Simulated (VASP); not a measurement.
# Timings for NaCu2PbF6: PBE and HSE06

The system is a crystal of composition NaCu2PbF6. A run at the HSE06 level (10 atoms, 2×2×2 k mesh) needed 6.4 min in VASP, with 1 MPI rank on an Intel Xeon. Every run below took under ten minutes.

Cell: 10 atoms, space group Fm-3m, edges of 5.455 Å, angles of 60°, 11.48 Å³ per atom. Single points with forces and stress, computed with VASP 6.6.1. Settings: no spin polarisation. Each run used 1 MPI rank on an Intel Xeon.
- PBE (plane waves to 600 eV with PAW (Cu, F, Na_pv, Pb_d); 4×4×4 mesh; also fields on a grid): 76 s; no gap, pressure 72.6 GPa, largest force 12.002 eV/Å
- HSE06 (plane waves to 520 eV with PAW (Cu, F, Na_pv, Pb_d); 2×2×2 mesh; PRECFOCK = Fast): 6.4 min; no gap, pressure 69.4 GPa, largest force 11.433 eV/Å

No ratio is drawn from the two times, since the runs differ in settings. The forces show that the atoms are well away from equilibrium. The time of HSE06 includes a first step with PBE, which took 25 s.

Each step of the HSE06 run was launched with `mpirun -np 1 vasp_std > vasp.out`.

Times are wall-clock times, each measured once on a shared host, where other jobs can slow it. The 2×2×2 mesh is coarse, and a denser one would cost more. Results belong to these settings; their convergence is not shown here.
